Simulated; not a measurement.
# Timings for HgGa2Te4: PBEsol and r²SCAN

The system is a crystal of composition HgGa2Te4. A relaxation of cell and atoms at the r²SCAN+rVV10 level (7 atoms, 4×4×4 k mesh) finished in 3.4 min, on 4 threads of an Arm Neoverse V2. Every run below took under five minutes.

Starting cell: 7 atoms, space group C2/m, edges of 5.999, 5.999 and 5.495 Å, angles of 79.9°, 79.9° and 82.2°, 27.23 Å³ per atom. Relaxation of cell and atoms, run with an electronic-structure code. Settings: plane waves to 500 eV with PAW; a 4×4×4 k mesh; no spin polarisation. r²SCAN+rVV10 took 3.4 min on 4 threads of an Arm Neoverse V2. Result: relaxed volume 27.97 Å³/atom, no gap.

Starting cell: 7 atoms, space group C2/m, edges of 6.933, 6.933 and 5.300 Å, angles of 90.9°, 90.9° and 64.2°, 32.76 Å³ per atom. Relaxation of cell and atoms, run with an electronic-structure code. Further output: fields on a grid. Settings: plane waves to 420 eV with PAW; a 4×4×4 k mesh; no spin polarisation. PBEsol took 2.3 min on 4 threads of an Arm Neoverse V2. Result: relaxed volume 27.23 Å³/atom, no gap.

The r²SCAN+rVV10 run was launched with `dft run input.yaml --threads 4 --pin off --max-ram 4608MiB --backend cpu --events-out ev --progress --plain --runs-dir out`.

Each time is the wall time of a single run on a shared host, where other jobs can slow it. The times of the program are those of a development build of December 2026. The results hold for the settings shown, and need not be converged.
